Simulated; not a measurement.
What MP2 and CCSD(T) cost for C4H8BGa

C4H8BGa has 14 atoms, and is taken here as neutral and with spin multiplicity 1. A run at the CCSD(T)/def2-SVP level (142 basis functions) finished in 15 s, on 2 threads of an Intel Xeon 6975P-C (Granite Rapids). Every run below took under a minute.

Neighbour distances include: Ga–C 1.99 Å, Ga–B 2.07 Å, C–C 1.32 Å, C–H 1.10 to 1.11 Å. Single points, run with an electronic-structure code. Each run used 2 threads of an Intel Xeon 6975P-C (Granite Rapids).

Method   Basis                       Energy (hartree)  Correlation energy (hartree)  Wall time  Notes
MP2      def2-TZVPP (315 functions)  −2105.00721       −0.97697                      8.4 s      14 frozen orbitals
CCSD(T)  def2-SVP (142 functions)    −2104.49555       −0.91300                      15 s       14 frozen orbitals

No ratio is drawn from the two times, since the runs differ in settings.

The CCSD(T)/def2-SVP run was launched with:
    dft run input.yaml --threads 2 --pin off --max-ram 5220MiB --events-out events.jsonl --progress --plain --runs-dir runs

Times are wall-clock times, each measured once on a host shared with other jobs, which makes it rough. The program was a development build of December 2026, and later builds may differ in speed. Unless noted, its times include a search for a lower state from other starts. The results hold for the settings shown, and need not be converged.
